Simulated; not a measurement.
What PBE and CCSD(T) cost for C6H11

C6H11 has 17 atoms, and is taken here as neutral and with spin multiplicity 2. A run at the CCSD(T)/def2-SVP level (139 basis functions) finished in 1.8 min, on 4 threads of an Arm Neoverse V1, building on an earlier run.

Neighbour distances: C–C 1.49 to 1.54 Å, C–H 1.09 to 1.11 Å. Single points, run with an electronic-structure code. Settings: unrestricted; no search from other starts; started from an earlier run. Hardware for each run: 4 threads of an Arm Neoverse V1.

Method     Basis                      Energy (hartree)  Correlation energy (hartree)  Dipole (D)  Wall time  Notes
PBE-D4     def2-TZVP (252 functions)  −234.96871        –                             0.22        8.0 s      also forces
revPBE-D4  def2-TZVP (252 functions)  −235.26086        –                             –           11 s
B97M-V     def2-TZVP (252 functions)  −235.29618        –                             –           27 s
r²SCAN-D4  def2-TZVP (252 functions)  −235.14805        –                             –           13 s
PBE0-D4    def2-TZVP (252 functions)  −235.01277        –                             –           15 s
PBE-QIDH   def2-TZVP (252 functions)  −234.95827        –                             –           19 s       6 frozen orbitals
MP2        def2-TZVP (252 functions)  −234.62763        −0.97332                      –           15 s       6 frozen orbitals
CCSD(T)    def2-SVP (139 functions)   −234.33460        −0.92660                      –           1.8 min    6 frozen orbitals

No ratio to PBE-D4/def2-TZVP is drawn for the higher levels, since the runs differ in settings.

The CCSD(T)/def2-SVP run was launched with:
    dft run in.yaml --threads 4 --pin off --events-out ev --progress --plain --max-ram 4787MiB

Each time is the wall time of a single run on a host shared with other jobs, which makes it rough. The program was a development build of December 2026, and later builds may differ in speed. Results belong to these settings; their convergence is not shown here.
